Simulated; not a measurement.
# How long does CCSD(T) take for C2H9NO2Si2?

C2H9NO2Si2 (SMILES CN1[SiH2]CO[SiH]1O) has 16 atoms, and is taken here as neutral and with spin multiplicity 1. A run at the CCSD(T)/def2-SVP level (151 basis functions) took 31 s, on 4 threads of an Arm Neoverse V1. Every run below took under a minute.

Neighbour distances include: Si–O 1.65 to 1.66 Å, Si–N 1.74 Å, Si–C 1.92 Å, C–O 1.42 Å. Single points, computed with an electronic-structure code. Each run used 4 threads of an Arm Neoverse V1.
- MP2 (def2-TZVPP, 365 functions; 15 frozen orbitals): 10 s; energy −864.56579 hartree, correlation energy −1.26067 hartree
- CCSD(T) (def2-SVP, 151 functions; 15 frozen orbitals): 31 s; energy −863.83861 hartree, correlation energy −1.09457 hartree

No ratio is drawn from the two times, since the runs differ in settings.

Another geometry was used too. Neighbour distances include: Si–O 1.62 Å, Si–N 1.72 to 1.75 Å, Si–C 1.91 Å, C–O 1.42 Å. Single point, run with an electronic-structure code. Settings: def2-SVP (151 functions); no search from other starts. r²SCAN-D4 took 2.2 s on 4 threads of an Arm Neoverse V1. Result: energy −865.32514 hartree.

The CCSD(T)/def2-SVP run was launched with `dft run input.yaml --threads 4 --pin off --max-ram 7830MiB --events-out events.jsonl --progress --plain --runs-dir runs`.

Each time is the wall time of a single run on a host shared with other jobs, which makes it rough. The times of the program are those of a development build of December 2026. Unless noted, its times include a search for a lower state from other starts. The results hold for the settings shown, and need not be converged.
